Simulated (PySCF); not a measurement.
# How long does ωB97X take for YbH5O?

YbH5O has 7 atoms, and is taken here as neutral and with spin multiplicity 1. A run at the ωB97X level (72 basis functions) finished in 3.3 s in PySCF, on 2 threads of an Arm Neoverse V2, building on an earlier run. Every run below took under ten seconds.

Neighbour distances: Yb–O 2.32 Å, Yb–H 1.98 to 2.00 Å, O–H 0.97 Å. Single points with forces, run with PySCF 2.14.0. Settings: Yb lcecp-1-SVP with ECP59, H def2-SVP, O def2-SVP (72 functions); density fitting; 13 f electrons in the core, outside the multiplicity; started from an earlier run. Each one ran with 2 threads of an Arm Neoverse V2.
- BLYP: 3.0 s; energy −117.47440 hartree, HOMO–LUMO gap 3.55 eV, dipole 5.30 D
- ωB97X: 3.3 s; energy −117.52054 hartree, HOMO–LUMO gap 10.24 eV, dipole 5.44 D

No ratio is drawn from the two times, because of a start from an earlier run.

The ωB97X run was launched with `OMP_NUM_THREADS=2 python run.py`.

Each time is the wall time of a single run on a shared host, where other jobs can slow it. The results hold for the settings shown, and need not be converged.
